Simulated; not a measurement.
# Si3H3 at 4 levels of theory: results, times and hardware

Si3H3 (SMILES [Si]1=[SiH][SiH2]1) has 6 atoms, and is taken here as neutral and with spin multiplicity 2. A run at the CCSD(T)/def2-SVP level (69 basis functions) needed 9.3 s, on 1 thread of an Intel Xeon Platinum 8259CL (Cascade Lake).

Neighbour distances: Si–Si 2.16 to 2.37 Å, Si–H 1.49 to 1.50 Å. Single points, computed with an electronic-structure code. Settings: unrestricted. Hardware for each run: 1 thread of an Intel Xeon Platinum 8259CL (Cascade Lake).
- PBE0 (def2-TZVPD, 156 functions; also forces): 18 s; energy −869.83577 hartree, dipole 0.65 D
- MP2 (def2-TZVPP, 168 functions; 15 frozen orbitals): 26 s; energy −868.77501 hartree, correlation energy −0.32280 hartree
- CCSD(T) (def2-SVP, 69 functions; 15 frozen orbitals): 9.3 s; energy −868.47660 hartree, correlation energy −0.32806 hartree

No ratio to PBE0/def2-TZVPD is drawn for MP2/def2-TZVPP or CCSD(T)/def2-SVP, since the runs differ in settings. ⟨S²⟩ of the unrestricted determinant reaches 1.02, against 0.75 for a pure spin state. The T1 diagnostic reaches 0.062, so coupled cluster is less dependable here than usual.

Another geometry was used too. Neighbour distances: Si–Si 2.22 to 2.37 Å, Si–H 1.48 Å. Single point, computed with an electronic-structure code. Settings: def2-SVP (69 functions); unrestricted; no search from other starts. r²SCAN-D4 took 3.9 s on 1 thread of an Intel Xeon Platinum 8259CL (Cascade Lake). Result: energy −869.82000 hartree.

The CCSD(T)/def2-SVP run was launched with `dft run input.yaml --threads 1 --pin off --max-ram 2610MiB --events-out events.jsonl --progress --plain --runs-dir runs`.

Times are wall-clock times, each measured once on a host shared with other jobs, which makes it rough. The times of the program are those of a development build of December 2026. Unless noted, its times include a search for a lower state from other starts. Results belong to these settings; their convergence is not shown here.
